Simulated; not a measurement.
# How long does CCSD(T) take for C6H6SSe?

C6H6SSe (SMILES Sc1ccc([SeH])cc1) has 14 atoms, and is taken here as neutral and with spin multiplicity 1. A run at the CCSD(T)/def2-SVP level (164 basis functions) finished in 54 s, on 4 threads of an Arm Neoverse V2. Every run below took under a minute.

Neighbour distances include: C–Se 1.91 Å, C–S 1.77 Å, C–C 1.39 to 1.41 Å, Se–H 1.47 Å. Single points, run with an electronic-structure code. Hardware for each run: 4 threads of an Arm Neoverse V2.

| Method | Basis | Energy (hartree) | Correlation energy (hartree) | HOMO–LUMO gap (eV) | Dipole (D) | Wall time | Notes |
| --- | --- | --- | --- | --- | --- | --- | --- |
| PBE0 | def2-SVPD (236 functions) | −3030.72321 | – | 5.24 | 1.33 | 7.5 s | also forces |
| MP2 | def2-TZVPP (360 functions) | −3029.55499 | −1.39896 | – | – | 13 s | 20 frozen orbitals |
| CCSD(T) | def2-SVP (164 functions) | −3028.71731 | −1.24709 | – | – | 54 s | 20 frozen orbitals |

No ratio to PBE0/def2-SVPD is drawn for MP2/def2-TZVPP or CCSD(T)/def2-SVP, since the runs differ in settings.

Another geometry was used too. Neighbour distances include: C–Se 1.92 Å, C–S 1.77 Å, C–C 1.38 to 1.39 Å, Se–H 1.45 Å. Single point, computed with an electronic-structure code. Settings: def2-SVP (164 functions); no search from other starts. r²SCAN-D4 took 2.5 s on 4 threads of an Arm Neoverse V2. Result: energy −3031.23764 hartree.

The CCSD(T)/def2-SVP run was launched with `dft run input.yaml --threads 4 --pin off --max-ram 7830MiB --events-out events.jsonl --progress --plain --runs-dir runs`.

Times are wall-clock times, each measured once on a shared host, where other jobs can slow it. The times of the program are those of a development build of December 2026. Unless noted, its times include a search for a lower state from other starts. Results belong to these settings; their convergence is not shown here.
